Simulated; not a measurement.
# AlSbNH5O: results and run times by method

AlSbNH5O (SMILES [OH][AlH-]1[NH2+][SbH]1) has 9 atoms, and is taken here as neutral and with spin multiplicity 1. A run at the CCSD(T)/def2-SVP level (97 basis functions) finished in 8.7 s, on 2 threads of an Intel Xeon Platinum 8259CL (Cascade Lake).

Neighbour distances include: Al–Sb 2.71 Å, Sb–N 2.29 Å, Al–O 1.72 Å, Al–N 1.93 Å. Single points, computed with an electronic-structure code. Settings: core potential. Each run used 2 threads of an Intel Xeon Platinum 8259CL (Cascade Lake).

| Method | Basis | Energy (hartree) | Correlation energy (hartree) | Wall time | Notes |
| --- | --- | --- | --- | --- | --- |
| MP2 | def2-TZVPP (224 functions) | −614.44701 | −0.89565 | 6.9 s | 11 frozen orbitals |
| CCSD(T) | def2-SVP (97 functions) | −613.89425 | −0.60277 | 8.7 s | 11 frozen orbitals |

No ratio is drawn from the two times, since the runs differ in settings.

Another geometry was used too. Neighbour distances include: Al–Sb 2.68 Å, Sb–N 2.38 Å, Al–O 1.64 Å, Al–N 1.90 Å. Single point, computed with an electronic-structure code. Settings: def2-SVP (97 functions); no search from other starts; core potential. r²SCAN-D4 took 1.9 s on 2 threads of an Intel Xeon Platinum 8259CL (Cascade Lake). Result: energy −615.55242 hartree, HOMO–LUMO gap 2.39 eV.

The CCSD(T)/def2-SVP run was launched with `dft run input.yaml --threads 2 --pin off --max-ram 4350MiB --events-out events.jsonl --progress --plain --runs-dir runs`.

Each time is the wall time of a single run on a shared host, where other jobs can slow it. The program was a development build of December 2026, and later builds may differ in speed. Unless noted, its times include a search for a lower state from other starts. Results belong to these settings; their convergence is not shown here.
